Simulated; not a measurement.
# C12H11F5OS at 3 levels of theory: results, times and hardware

C12H11F5OS has 30 atoms, and is taken here with a charge of −1 and with spin multiplicity 2. A run at the PBE0-D4/def2-TZVP level (661 basis functions) took 17 s, on one NVIDIA H100 GPU and 2 threads of an AMD EPYC 7R13 (Zen 3). Every run below took under a minute.

Neighbour distances include: C–S 1.81 to 1.83 Å, C–F 1.33 to 1.34 Å, C–O 1.22 Å, C–C 1.40 to 1.54 Å. Single points, computed with an electronic-structure code. Settings: def2-TZVP (661 functions); unrestricted; no search from other starts; density fitting. Each run used one NVIDIA H100 GPU and 2 threads of an AMD EPYC 7R13 (Zen 3).

| Method | Energy (hartree) | Wall time | Notes |
| --- | --- | --- | --- |
| LDA | −1427.66072 | 10 s | started from an earlier run |
| PBE-D4 | −1435.66997 | 14 s | started from an earlier run |
| PBE0-D4 | −1435.71222 | 17 s |  |

No ratio to PBE-D4 is drawn for PBE0-D4, since the runs differ in settings. The highest filled level lies above zero in at least one run, where the extra charge is then held only by the finite basis.

The PBE0-D4 run was launched with `dft run in.yaml --threads 2 --pin off --events-out ev --progress --plain --max-ram 32768MiB --backend cuda --devices 0, --max-vram 18GiB`.

Times are wall-clock times, each measured once on a shared host, where other jobs can slow it. Other jobs may have used the GPU too. The times of the program are those of a development build of December 2026. Results belong to these settings; their convergence is not shown here.
